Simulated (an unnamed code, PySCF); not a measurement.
GeSiH5OF: results and run times by method

GeSiH5OF (SMILES [F][GeH2][O][SiH3]) has 9 atoms, and is taken here as neutral and with spin multiplicity 1. A run at the CCSD(T)/def2-SVP level (103 basis functions) finished in the unnamed code, on 1 thread of an Intel Xeon 6975P-C (Granite Rapids).

Neighbour distances include: Ge–F 1.74 Å, Ge–O 1.75 Å, Si–O 1.64 Å, Ge–H 1.53 Å. Single points, computed with PySCF 2.14.0. Settings: cc-pVDZ (98 functions). Hardware for each run: 1 thread of an Arm Neoverse V2.

Method     Energy (hartree)  Correlation energy (hartree)  HOMO–LUMO gap (eV)  Dipole (D)  Wall time  Notes
BLYP       −2544.62412       –                             6.53                1.60        28 s
PBE        −2543.95402       –                             6.50                1.62        28 s
TPSS       −2544.63651       –                             6.92                1.62        53 s
r²SCAN     −2544.49521       –                             7.26                1.74        49 s
B3LYP      −2544.67982       –                             8.47                1.75        28 s
CAM-B3LYP  −2544.68937       –                             11.41               1.79        44 s
PBE0       −2544.04783       –                             8.94                1.78        27 s
B2PLYP     −2543.93615       –                             –                   –           28 s       16 frozen orbitals
CCSD(T)    −2542.21525       −0.64101                      –                   –           64 s       16 frozen orbitals

With matching settings and hardware, r²SCAN took about 1.7 times as long as PBE, B2PLYP about as long and CCSD(T) about 2.3 times. No ratio to PBE is drawn for B3LYP, CAM-B3LYP or PBE0, because of possibly different loads on the hosts.

Another geometry was used too. Neighbour distances include: Ge–F 1.75 Å, Ge–O 1.78 Å, Si–O 1.67 Å, Ge–H 1.54 Å. Single points, run with the unnamed code. Each run used 1 thread of an Intel Xeon 6975P-C (Granite Rapids).

Method   Basis                       Energy (hartree)  Correlation energy (hartree)  Notes
MP2      def2-TZVPP (222 functions)  −2542.58020       −0.86875                      16 frozen orbitals
CCSD(T)  def2-SVP (103 functions)    −2541.85640       −0.74545                      16 frozen orbitals

The CCSD(T)/def2-SVP run was launched with:
    dft run input.yaml --threads 1 --pin off --max-ram 2610MiB --events-out events.jsonl --progress --plain --runs-dir runs

Times are wall-clock times, each measured once on a shared host, where other jobs can slow it. The results hold for the settings shown, and need not be converged.
